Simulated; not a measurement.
# What LDA and CCSD(T) cost for C2HClF2O

C2HClF2O (SMILES FC1(F)OC1Cl) has 7 atoms, and is taken here as neutral and with spin multiplicity 1. A run at the CCSD(T)/def2-TZVPP level (211 basis functions) took 80 s, on 4 threads of an Arm Neoverse V2. Every run below took under five minutes.

Neighbour distances include: C–Cl 1.73 Å, C–F 1.32 to 1.33 Å, C–O 1.36 to 1.44 Å, C–C 1.45 Å. Single points, run with an electronic-structure code. Each one ran with 4 threads of an Arm Neoverse V2.

| Method | Basis | Energy (hartree) | Correlation energy (hartree) | HOMO–LUMO gap (eV) | Dipole (D) | Wall time | Notes |
| --- | --- | --- | --- | --- | --- | --- | --- |
| LDA | def2-TZVPP (211 functions) | −808.08832 | – | 6.73 | – | 0.70 s |  |
| BLYP-D4 | def2-TZVPP (211 functions) | −812.00339 | – | 6.77 | – | 1.1 s |  |
| B97M-V | def2-TZVPP (211 functions) | −811.83431 | – | 7.57 | – | 5.0 s |  |
| r²SCAN-D4 | def2-TZVPP (211 functions) | −811.85967 | – | 7.37 | 1.55 | 2.9 s | also forces |
| BHLYP-D4 | def2-TZVPP (211 functions) | −811.88836 | – | 11.96 | – | 1.8 s |  |
| HSE06-D4 | def2-TZVPP (211 functions) | −811.52276 | – | 8.62 | – | 1.9 s |  |
| PBE0-D4 | def2-TZVPP (211 functions) | −811.54563 | – | 9.42 | – | 1.7 s |  |
| B2PLYP | def2-TZVPP (211 functions) | −811.69633 | – | – | – | 3.0 s | 10 frozen orbitals |
| MP2 | def2-QZVPP (385 functions) | −811.03256 | −1.33588 | – | – | 9.5 s | 10 frozen orbitals |
| RPA@PBE | def2-TZVPP (211 functions) | −811.46476 | −1.87108 | – | – | 2.8 s | 10 frozen orbitals |
| CCSD(T) | def2-TZVPP (211 functions) | −810.96525 | −1.29645 | – | – | 80 s | 10 frozen orbitals |

With matching settings and hardware, B2PLYP/def2-TZVPP took about 2.6 times as long as BLYP-D4/def2-TZVPP, RPA@PBE/def2-TZVPP about 2.4 times and CCSD(T)/def2-TZVPP about 69 times. No ratio to BLYP-D4/def2-TZVPP is drawn for r²SCAN-D4/def2-TZVPP or MP2/def2-QZVPP, since the runs differ in settings.

The CCSD(T)/def2-TZVPP run was launched with `dft run in.yaml --threads 4 --pin off --events-out ev --progress --plain --max-ram 10444MiB`.

Times are wall-clock times, each measured once on a host shared with other jobs, which makes it rough. The times of the program are those of a development build of December 2026. Unless noted, its times include a search for a lower state from other starts. The results hold for the settings shown, and need not be converged.
